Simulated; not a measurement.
The cost of calculations on MoN4H6

MoN4H6 has 11 atoms, and is taken here as neutral and with spin multiplicity 1. A run at the r²SCAN-D4/def2-SVP level (117 basis functions) finished in 2.8 s, on 2 threads of an Arm Neoverse V1. Every run below took under ten seconds.

Neighbour distances: Mo–N 1.89 to 1.96 Å, N–N 1.36 Å, Mo–H 1.61 Å, N–H 1.02 to 1.03 Å. Single points, run with an electronic-structure code. Each one ran with 2 threads of an Arm Neoverse V1.

Method     Basis                     Energy (hartree)  HOMO–LUMO gap (eV)  Wall time  Notes
r²SCAN-D4  def2-SVP (117 functions)  −290.47674        2.60                2.8 s      no search from other starts; core potential
HF         STO-3G (53 functions)     −4154.32897       –                   0.58 s

No ratio is drawn from the two times, since the runs differ in settings.

The r²SCAN-D4/def2-SVP run was launched with:
    dft run input.yaml --threads 2 --pin off --max-ram 5220MiB --events-out events.jsonl --progress --plain --runs-dir runs

Times are wall-clock times, each measured once on a shared host, where other jobs can slow it. The program was a development build of December 2026, and later builds may differ in speed. Unless noted, its times include a search for a lower state from other starts. Results belong to these settings; their convergence is not shown here.
